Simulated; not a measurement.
# The cost of calculations on As6P2

As6P2 has 8 atoms, and is taken here with a charge of −1 and with spin multiplicity 2. A run at the PBE0-D4/def2-SVP level (228 basis functions) took 30 s, on 4 threads of an Arm Neoverse V1. Every run below took under a minute.

Neighbour distances: As–As 2.28 to 2.52 Å, As–P 2.34 to 2.47 Å. Single points, computed with an electronic-structure code. Settings: def2-SVP (228 functions); unrestricted; no search from other starts. Hardware for each run: 4 threads of an Arm Neoverse V1.
- PBE-D4 (started from an earlier run): 13 s; energy −14094.08628 hartree
- r²SCAN-D4 (started from an earlier run): 32 s; energy −14096.29883 hartree
- PBE0-D4: 30 s; energy −14094.50164 hartree

No ratio to PBE-D4 is drawn for r²SCAN-D4 or PBE0-D4, because of different settings or a start from an earlier run. The highest filled level lies above zero in at least one run, where the extra charge is then held only by the finite basis.

The PBE0-D4 run was launched with `dft run in.yaml --threads 4 --pin off --events-out ev --progress --plain --max-ram 6963MiB`.

Times are wall-clock times, each measured once on a shared host, where other jobs can slow it. The program was a development build of December 2026, and later builds may differ in speed. The results hold for the settings shown, and need not be converged.
